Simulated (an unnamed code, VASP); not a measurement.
# How long does G₀W₀@PBE take for BeO?

The system is a crystal of composition BeO. A run at the G₀W₀@PBE level (2 atoms, 6×6×6 k mesh) finished in 9.7 s in the unnamed code, on one NVIDIA H100 GPU and 2 threads of an AMD EPYC 7R13 (Zen 3).

Cell: 2 atoms, space group F-43m, edges of 2.684 Å, angles of 60°, 6.84 Å³ per atom. Single points, computed with the unnamed code. Settings: no spin polarisation.

| Method | Basis | k mesh | Gap (eV) | Pressure (GPa) | Wall time | Hardware | Notes |
| --- | --- | --- | --- | --- | --- | --- | --- |
| PBE | PAW, 420 eV | 12×12×12 | 6.92 | 5.2 | 0.68 s | 2 threads, AMD EPYC 7R13 (Zen 3) | also forces, stress and bands on a path |
| r²SCAN | PAW, 500 eV | 12×12×12 | 7.79 | 0.0 | 1.1 s | 2 threads, AMD EPYC 7R13 (Zen 3) | also forces, stress, bands on a path and fields on a grid |
| HF | PAW, 420 eV | 8×8×8 | 17.80 | −2.4 | 90 s | 1 × NVIDIA H100 + 2 threads, AMD EPYC 7R13 (Zen 3) | also forces, stress and bands on a path |
| HSE06 | PAW, 420 eV | 8×8×8 | 8.68 | −1.3 | 71 s | 1 × NVIDIA H100 + 2 threads, AMD EPYC 7R13 (Zen 3) | also forces, stress and bands on a path |
| PBE0 | PAW, 420 eV | 8×8×8 | 9.44 | −1.2 | 35 s | 1 × NVIDIA H100 + 2 threads, AMD EPYC 7R13 (Zen 3) | also forces, stress, bands on a path and fields on a grid |
| G₀W₀@LDA | PAW, 420 eV | 6×6×6 | 9.38 | – | 9.4 s | 1 × NVIDIA H100 + 1 thread, AMD EPYC 7R13 (Zen 3) | 51 empty bands; screening to 140 eV; contour deformation |
| G₀W₀@PBE | PAW, 420 eV | 6×6×6 | 9.54 | – | 9.7 s | 1 × NVIDIA H100 + 2 threads, AMD EPYC 7R13 (Zen 3) | 101 empty bands; screening to 220 eV; contour deformation |
| G₀W₀@r²SCAN | PAW, 500 eV | 6×6×6 | 9.71 | – | 15 s | 1 × NVIDIA H100 + 1 thread, AMD EPYC 7R13 (Zen 3) | 51 empty bands; screening to 140 eV; contour deformation |

No ratio to PBE is drawn for the higher levels, since the runs differ in hardware or settings. The 9.38 eV of G₀W₀@LDA is a quasiparticle gap; its starting point has 6.70 eV. A busy host probably lengthened the run of G₀W₀@LDA.

Starting cell: 2 atoms, space group F-43m, edges of 2.705 Å, angles of 60°, 7.00 Å³ per atom. Relaxations of cell and atoms, run with VASP 6.6.1. Settings: a 10×10×10 k mesh; no spin polarisation.

| Method | Basis | Relaxed volume (Å³/atom) | Gap (eV) |
| --- | --- | --- | --- |
| LDA | PAW (Be, O), 600 eV | 6.64 | 6.73 |
| r²SCAN | PAW (Be, O), 660 eV | 6.85 | 7.78 |

Starting cell: 2 atoms, space group F-43m, edges of 2.684 Å, angles of 60°, 6.84 Å³ per atom. Relaxation of cell and atoms, run with VASP 6.6.1. Settings: plane waves to 600 eV with PAW (Be, O); an 8×8×8 k mesh; no spin polarisation. HSE06 result: relaxed volume 6.80 Å³/atom, gap 8.67 eV.

Each step of the HSE06 (VASP) run was launched with `mpirun -np 1 vasp_std > vasp.out`.

Each time is the wall time of a single run on a shared host, where other jobs can slow it. Other jobs may have used the GPU too. The unnamed code was a development build of December 2026, and later builds may differ in speed. Gaps are read on the k mesh, which can miss the band edges. The results hold for the settings shown, and need not be converged.
